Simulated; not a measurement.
# Timings for TaWSi4: PBE and r²SCAN

The system is a crystal of composition TaWSi4. A run at the r²SCAN level (6 atoms, 10×10×4 k mesh) needed 20 s, on 1 thread of an Intel Xeon at 2.7 GHz.

Cell: 6 atoms, space group P4/mmm, edges of 3.254, 3.254 and 8.041 Å, angles of 90°, 14.19 Å³ per atom. Single points with forces and stress, computed with an electronic-structure code. Settings: a 10×10×4 k mesh; no spin polarisation. Each run used 1 thread of an Intel Xeon at 2.7 GHz.

| Method | Basis | Gap (eV) | Pressure (GPa) | Largest force (eV/Å) | Wall time | Notes |
| --- | --- | --- | --- | --- | --- | --- |
| PBE | PAW, 420 eV | none | 0.0 | 0.005 | 92 s | also bands on a path, DOS, Bader charges, populations and fields on a grid |
| r²SCAN | PAW, 500 eV | none | −3.9 | 0.113 | 20 s |  |

No ratio is drawn from the two times, since the runs differ in settings.

The r²SCAN run was launched with `dft run input.yaml --threads 1 --pin off --max-ram 2560MiB --backend cpu --events-out ev --progress --plain --runs-dir out`.

Times are wall-clock times, each measured once on a host shared with other jobs, which makes it rough. The program was a development build of December 2026, and later builds may differ in speed. Results belong to these settings; their convergence is not shown here.
